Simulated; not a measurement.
# How long does r²SCAN take for LiGeN?

The system is a crystal of composition LiGeN. A relaxation of cell and atoms at the r²SCAN level (12 atoms, 8×10×6 k mesh) took 12 min, on 1 thread of an Arm Neoverse V1.

Starting cell: 12 atoms, space group Pnma, edges of 5.534, 4.132 and 6.924 Å, angles of 90°, 13.19 Å³ per atom. Relaxations of cell and atoms, run with an electronic-structure code. Settings: an 8×10×6 k mesh; no spin polarisation.
- PBE (plane waves to 420 eV with PAW): 4.4 min on 1 thread of an Arm Neoverse V2; relaxed volume 13.20 Å³/atom, no gap
- r²SCAN (plane waves to 500 eV with PAW): 12 min on 1 thread of an Arm Neoverse V1; relaxed volume 12.73 Å³/atom, gap 0.02 eV

No ratio is drawn from the two times, since the runs differ in hardware and settings.

The r²SCAN run was launched with `dft run input.yaml --threads 1 --pin off --max-ram 2560MiB --backend cpu --events-out ev --progress --plain --runs-dir out`.

Each time is the wall time of a single run on a host shared with other jobs, which makes it rough. The program was a development build of December 2026, and later builds may differ in speed. Gaps are read on the k mesh, which can miss the band edges. Results belong to these settings; their convergence is not shown here.
